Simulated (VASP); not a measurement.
## MgS (Niningerite): elastic constants with PBEsol

MgS (Niningerite):

```
CELL_PARAMETERS angstrom
0.00000 2.60165 2.60165
2.60165 0.00000 2.60165
2.60165 2.60165 0.00000
ATOMIC_POSITIONS crystal
S 0.50000 0.50000 0.50000
Mg 0.00000 0.00000 0.00000
```

```json
{"Program": "VASP 6.6.1", "Task": "elastic constants", "Functional": "PBEsol", "Potentials or basis": "VASP PAW PBE potentials, release 64 (S, Mg)", "Cutoff": "600 eV", "k mesh": "8 × 8 × 8", "Occupations": "gaussian, width 0.01 eV", "Spin": "no spin polarisation", "Dipole correction": "no", "Ions in elastic constants": "relaxed", "Further INCAR settings": "ALGO = Normal; EDIFF = 1e-08; IBRION = 6; POTIM = 0.015; NSW = 1; ISIF = 3"}
```

| Property | Result |
| --- | --- |
| Elastic constants C11, C12, C44 | 144, 40, 54 GPa |
| Voigt bulk modulus | 75 GPa |
| Highest phonon frequency at Γ, LO-TO splitting left out | 234 cm⁻¹ |

Phonon frequencies in cm⁻¹ (negative: imaginary):
| q point | frequencies |
| --- | --- |
| (0.000, 0.000, 0.000) | 0 0 0 234 234 234 |

Elastic tensor in Voigt notation (GPa, in the Cartesian axes of the cell as first typed):
```
144  40  40   0   0   0
 40 144  40   0   0   0
 40  40 144   0   0   0
  0   0   0  54   0   0
  0   0   0   0  54   0
  0   0   0   0   0  54
```

Clamped-ion elastic tensor (GPa):
```
144  40  40   0   0   0
 40 144  40   0   0   0
 40  40 144   0   0   0
  0   0   0  54   0   0
  0   0   0   0  54   0
  0   0   0   0   0  54
```

Wall time 3.9 min on 1 thread of Intel(R) Xeon(R) Platinum 8488C (Sapphire Rapids), with other jobs on the host, peak memory 0.26 GiB.

Note on the elastic constants: the cell is under a tension of 1.1 GPa (a pressure of −1.1 GPa), the mean of the first three numbers on OUTCAR's first "in kB" line. By the convention of its IBRION = 6 tables, VASP leaves the pressure out of the nine constants of the upper-left block (C11, C12, …, C33). The slopes of stress against strain, which give the moduli and decide stability, include it. So 1.1 GPa was taken from those nine, and the others, such as C44, are unchanged. That makes C11 144 GPa in place of 145, and the Voigt bulk modulus 75 GPa in place of 76.

Caveat: the cell is under stress, which shifts elastic constants; the PAW data sets were made with another functional, which shifts forces and pressure a little.
